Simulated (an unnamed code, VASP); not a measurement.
What HSE06 cost for B32As32H

The system is a supercell of composition B32As32H with a charge of +1 per cell. A run at the HSE06 level (65 atoms, 1×1×1 shifted k mesh) needed 16 s in the unnamed code, on one NVIDIA GB200 GPU and 8 threads of an Arm Neoverse V2.

Cell: 65 atoms, edges of 9.536 Å, angles of 90°, 13.34 Å³ per atom. Single point with forces, populations and analysis of states, run with the unnamed code. Settings: plane waves to 420 eV with PAW; a 1×1×1 shifted k mesh; no spin polarisation; symmetry off. HSE06 took 16 s on one NVIDIA GB200 GPU and 8 threads of an Arm Neoverse V2. Result: largest force 0.302 eV/Å.

At one k point in this cell, the results of HSE06 may be off.

The cell is the same as above. Single point with forces and stress, computed with VASP 6.6.1. Settings: plane waves to 420 eV with PAW (As, B, H); a 1×1×1 shifted k mesh; no spin polarisation; symmetry off. PBEsol result: largest force 0.219 eV/Å.

The HSE06 run was launched with:
    dft run in.yaml --threads 8 --pin off --max-ram 118750MiB --runs-dir r --events-out ev --progress --plain --backend cuda --devices 0, --max-vram 170GiB

Each time is the wall time of a single run on a shared host, where other jobs can slow it. Other jobs may have used the GPU too. The unnamed code was a development build of December 2026, and later builds may differ in speed. The results hold for the settings shown, and need not be converged.
